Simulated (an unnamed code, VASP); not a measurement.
# Timings for CdGa15As15: PBE, HSE06 and more

The system is a supercell of composition CdGa15As15 with a charge of +2 per cell. A run at the HSE06 level (31 atoms, 1×1×1 shifted k mesh) needed 64 min in VASP, with 1 MPI rank on an Intel Xeon Platinum 8259CL (Cascade Lake).

Cell: 31 atoms, edges of 9.812 Å, angles of 109.5°, 23.46 Å³ per atom. Single points with forces, run with the unnamed code. Settings: a 1×1×1 shifted k mesh; no spin polarisation. Each run used one NVIDIA H100 GPU and 2 threads of an AMD EPYC 7R13 (Zen 3).
- LDA (plane waves to 420 eV with PAW (an earlier set)): gap 0.07 eV, largest force 0.169 eV/Å
- PBE (plane waves to 550 eV with PAW (an earlier set)): gap 0.08 eV, largest force 0.011 eV/Å
- r²SCAN (plane waves to 500 eV with PAW (an earlier set)): gap 0.09 eV, largest force 0.216 eV/Å

No ratio to PBE is drawn for r²SCAN, since the runs differ in settings.

The cell is the same as above. Single points with forces and stress, computed with VASP 6.6.1. Settings: plane waves to 400 eV with PAW (As, Cd, Ga_d); no spin polarisation.
- PBE (2×2×2 shifted mesh): 8.8 min with 1 MPI rank on an AMD EPYC (Zen 5); no gap, largest force 0.260 eV/Å
- HSE06 (1×1×1 shifted mesh; PRECFOCK = Fast): 64 min with 1 MPI rank on an Intel Xeon Platinum 8259CL (Cascade Lake); largest force 0.284 eV/Å

No cost ratio is given, since the runs differ in hardware and settings. The time of HSE06 includes a first step with PBE, which took 6.0 min.

Each step of the HSE06 run was launched with `mpirun -np 1 vasp_std > vasp.out`.

Each time is the wall time of a single run on a host shared with other jobs, which makes it rough. The unnamed code was a development build of December 2026. Gaps lie between the cell's highest filled and lowest empty level on the k mesh. The 1×1×1 mesh is coarse, and a denser one would cost more. Results belong to these settings; their convergence is not shown here.
